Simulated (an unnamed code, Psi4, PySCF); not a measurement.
# Timings for OF: PBE, CCSD(T) and more

OF (SMILES [O]F) has 2 atoms, and is taken here as neutral and with spin multiplicity 2. A run at the CCSD(T)/aug-cc-pVTZ level (92 basis functions) finished in 16 s in the unnamed code, on 1 thread of an Arm Neoverse V1.

Neighbour distances: O–F 1.33 Å. Single points, run with the unnamed code. Settings: unrestricted.

| Method | Basis | Energy (hartree) | Correlation energy (hartree) | Wall time | Hardware | Notes |
| --- | --- | --- | --- | --- | --- | --- |
| BLYP | aug-cc-pVTZ (92 functions) | −174.94615 | – | 3.9 s | 1 thread, Arm Neoverse V1 |  |
| SVWN5 | aug-cc-pVTZ (92 functions) | −173.78354 | – | 2.5 s | 1 thread, Arm Neoverse V1 |  |
| r²SCAN | aug-cc-pVTZ (92 functions) | −174.87337 | – | 8.1 s | 1 thread, Arm Neoverse V1 |  |
| HF | aug-cc-pVTZ (92 functions) | −174.19622 | – | 1.8 s | 1 thread, Arm Neoverse V1 |  |
| B3LYP | aug-cc-pVTZ (92 functions) | −174.94833 | – | 3.9 s | 1 thread, Arm Neoverse V1 |  |
| HSE06 | aug-cc-pVTZ (92 functions) | −174.76778 | – | 4.8 s | 1 thread, Arm Neoverse V1 |  |
| r²SCAN0 | aug-cc-pVTZ (92 functions) | −174.84259 | – | 7.2 s | 1 thread, Arm Neoverse V1 |  |
| PBE-QIDH | aug-cc-pVTZ (92 functions) | −174.74736 | – | 5.1 s | 1 thread, Arm Neoverse V1 | 2 frozen orbitals |
| MP2 | aug-cc-pVTZ (92 functions) | −174.65343 | −0.45721 | 2.4 s | 1 thread, Arm Neoverse V1 | 2 frozen orbitals |
| RPA@PBE | aug-cc-pVTZ (92 functions) | −174.89421 | −0.73597 | 6.6 s | 1 thread, Arm Neoverse V1 | 2 frozen orbitals |
| CCSD(T) | aug-cc-pVTZ (92 functions) | −174.68439 | −0.48817 | 16 s | 1 thread, Arm Neoverse V1 | 2 frozen orbitals |
| CCSDT | STO-3G (10 functions) | −171.86684 | −0.06432 | 0.22 s | 1 thread, Intel Xeon 6975P-C (Granite Rapids) | 2 frozen orbitals |
| CCSDT(Q) | STO-3G (10 functions) | −171.86684 | −0.06432 | 0.28 s | 1 thread, Intel Xeon 6975P-C (Granite Rapids) | 2 frozen orbitals |
| CCSDTQ | STO-3G (10 functions) | −171.86684 | −0.06432 | 1.7 s | 1 thread, Intel Xeon 6975P-C (Granite Rapids) | 2 frozen orbitals |
| full CI | STO-3G (10 functions) | −171.86684 | – | 0.08 s | 1 thread, Intel Xeon 6975P-C (Granite Rapids) | 2 frozen orbitals |

No ratio to BLYP/aug-cc-pVTZ is drawn for the higher levels, because of different hardware or settings or searches for a lower state. MP2/aug-cc-pVTZ gives 94 % of the correlation energy of CCSD(T)/aug-cc-pVTZ.

Neighbour distances at the start: O–F 1.33 Å. Geometry optimisations, computed with the unnamed code. Settings: unrestricted.

| Method | Basis | Energy (hartree) | Correlation energy (hartree) | Dipole (D) | Wall time | Hardware | Notes |
| --- | --- | --- | --- | --- | --- | --- | --- |
| PBE-D4 | def2-TZVPP (62 functions) | −174.79415 | – | 0.18 | 9.1 s | 1 thread, AMD EPYC 7571 |  |
| r²SCAN-D4 | def2-TZVPP (62 functions) | −174.87961 | – | 0.06 | 18 s | 1 thread, AMD EPYC 7571 |  |
| B3LYP-D4 | def2-TZVPP (62 functions) | −174.95527 | – | 0.03 | 12 s | 1 thread, AMD EPYC 7571 |  |
| B2PLYP | def2-TZVPP (62 functions) | −174.85349 | – | – | 32 s | 1 thread, AMD EPYC 7571 | 2 frozen orbitals |
| MP2 | def2-TZVPP (62 functions) | −174.64637 | −0.44302 | – | 7.9 s | 1 thread, AMD EPYC 7571 | 2 frozen orbitals |
| CCSD(T) | cc-pV(T+d)Z | −174.67007 | −0.47793 | – | 44 s | 2 threads, AMD EPYC 7R43 (Zen 3) | 2 frozen orbitals |

No ratio to PBE-D4/def2-TZVPP is drawn for the higher levels, because of different hardware or settings or possibly different numbers of steps.

Neighbour distances: O–F 1.33 Å. Single points, computed with Psi4 1.11. Settings: aug-cc-pVTZ (92 functions); unrestricted. Each run used 1 thread of an Intel Xeon at 2.5 GHz (Skylake/Cascade Lake).

| Method | Energy (hartree) | Correlation energy (hartree) | Dipole (D) | Notes |
| --- | --- | --- | --- | --- |
| PBE | −174.78715 | – | 0.26 | also forces |
| r²SCAN | −174.87337 | – | 0.12 |  |
| HF | −174.19622 | – | 0.35 | also forces |
| HSE06 | −174.79139 | – | 0.05 | also forces |
| B2PLYP | −174.85098 | – | – | 2 frozen orbitals; density fitting for correlation |
| MP2 | −174.65343 | −0.45721 | – | 2 frozen orbitals |
| MP3 | −174.65827 | −0.46206 | – | 2 frozen orbitals |
| CCSD(T) | −174.68439 | −0.48817 | – | 2 frozen orbitals |

MP2 gives 94 % of the correlation energy of CCSD(T).

The geometry is the same as just above. Single points, computed with PySCF 2.14.0. Settings: aug-cc-pVTZ (92 functions); unrestricted. Hardware for each run: 1 thread of an Arm Neoverse V2.

| Method | Energy (hartree) | Correlation energy (hartree) | Dipole (D) | Notes |
| --- | --- | --- | --- | --- |
| PBE | −174.78715 | – | 0.26 |  |
| r²SCAN | −174.87337 | – | 0.12 |  |
| PBE0 | −174.77477 | – | 0.05 |  |
| B2PLYP | −174.85098 | – | – | 2 frozen orbitals |
| CCSD(T) | −174.68439 | −0.48817 | – | 2 frozen orbitals |

The CCSD(T)/aug-cc-pVTZ (unnamed code) run was launched with `dft run molecule.yaml --threads 1 --pin off --max-ram 3480MiB --events-out events.jsonl --progress --plain --runs-dir runs`.

Times are wall-clock times, each measured once on a shared host, where other jobs can slow it. The unnamed code was a development build of December 2026, and later builds may differ in speed. Unless noted, its times include a search for a lower state from other starts. Results belong to these settings; their convergence is not shown here.
